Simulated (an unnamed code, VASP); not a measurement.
# What PBE and r²SCAN cost for CH24O11

The system is a disordered cell of composition CH24O11. A run at the r²SCAN-D3(BJ) level (36 atoms, 1×1×1 k mesh) finished in 3.9 min in VASP, with 1 MPI rank on an Intel Xeon Platinum 8488C (Sapphire Rapids).

Starting cell: 36 atoms, edges of 7.160 Å, angles of 90°, 10.19 Å³ per atom. Relaxation of the atoms, computed with the unnamed code. Settings: plane waves to 420 eV with PAW; a 1×1×1 k mesh; no spin polarisation; PBE-D3(BJ). Result: gap 4.91 eV.

Another structure of this composition: 36 atoms, edges of 7.814 Å, angles of 90°, 13.25 Å³ per atom. Single point with forces and stress, run with VASP 6.6.1. Settings: plane waves to 520 eV with PAW (C, H, O); a 1×1×1 k mesh; no spin polarisation. r²SCAN-D3(BJ) took 3.9 min with 1 MPI rank on an Intel Xeon Platinum 8488C (Sapphire Rapids). Result: gap 4.77 eV, pressure 0.2 GPa, largest force 5.283 eV/Å.

The forces show that the atoms are well away from equilibrium. The time of r²SCAN-D3(BJ) includes a first step with PBE, which took 49 s.

Each step of the r²SCAN-D3(BJ) run was launched with `mpirun -np 1 vasp_gam > vasp.out`.

Each time is the wall time of a single run on a host shared with other jobs, which makes it rough. Gaps lie between the cell's highest filled and lowest empty level on the k mesh. The 1×1×1 mesh is coarse, and a denser one would cost more. Results belong to these settings; their convergence is not shown here.
